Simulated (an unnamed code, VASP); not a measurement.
# How long does r²SCAN take for Ba2MgS3?

The system is a crystal of composition Ba2MgS3. A relaxation of cell and atoms at the r²SCAN+rVV10 level (6 atoms, 6×6×2 k mesh) finished in 66 s in the unnamed code, on 2 threads of an Arm Neoverse V1.

Starting cell: 6 atoms, space group P-3m1, edges of 4.208, 4.208 and 10.336 Å, angles of 90°, 90° and 120°, 26.42 Å³ per atom. Relaxation of cell and atoms, computed with the unnamed code. Further output: fields on a grid. Settings: plane waves to 500 eV with PAW; a 6×6×2 k mesh; no spin polarisation. r²SCAN+rVV10 took 66 s on 2 threads of an Arm Neoverse V1. Result: relaxed volume 27.01 Å³/atom, gap 2.32 eV.

The cell is the same as at the start above. Single point with forces and stress, run with VASP 6.6.1. Settings: plane waves to 600 eV with PAW (Ba_sv, Mg, S); a 6×6×2 k mesh; no spin polarisation; PBEsol. Result: gap 1.77 eV, pressure 0.7 GPa, largest force 0.109 eV/Å.

The r²SCAN+rVV10 run was launched with `dft run input.yaml --threads 2 --pin off --max-ram 2211MiB --backend cpu --events-out ev --progress --plain --runs-dir out`.

Each time is the wall time of a single run on a host shared with other jobs, which makes it rough. The times of the unnamed code are those of a development build of December 2026. Gaps are read on the k mesh, which can miss the band edges. The results hold for the settings shown, and need not be converged.
